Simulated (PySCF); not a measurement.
# C7H12P: results and run times by method

C7H12P (SMILES C=CC1=C(C)[PH2+]CC1) has 20 atoms, and is taken here with a charge of +1 and with spin multiplicity 1. An NMR calculation at the PBE0/pcSseg-1 level (203 basis functions) took 30 s in PySCF, on 1 thread of an Arm Neoverse V2.

Neighbour distances: C–P 1.77 to 1.81 Å, C–C 1.34 to 1.54 Å, P–H 1.41 to 1.42 Å, C–H 1.09 to 1.10 Å. NMR calculations, run with PySCF 2.14.0 (with in-house routines). Settings: pcSseg-1 (203 functions); density fitting. Each run used 1 thread of an Arm Neoverse V2.
- PBE0 (also field gradients): 30 s; mean C shielding 95.8 ppm, mean H shielding 26.82 ppm, HOMO–LUMO gap 5.36 eV
- WP04: 31 s; mean C shielding 82.8 ppm, mean H shielding 27.30 ppm, HOMO–LUMO gap 4.43 eV

No ratio is drawn from the two times, since the runs differ in settings.

Times are wall-clock times, each measured once on a shared host, where other jobs can slow it. Results belong to these settings; their convergence is not shown here.
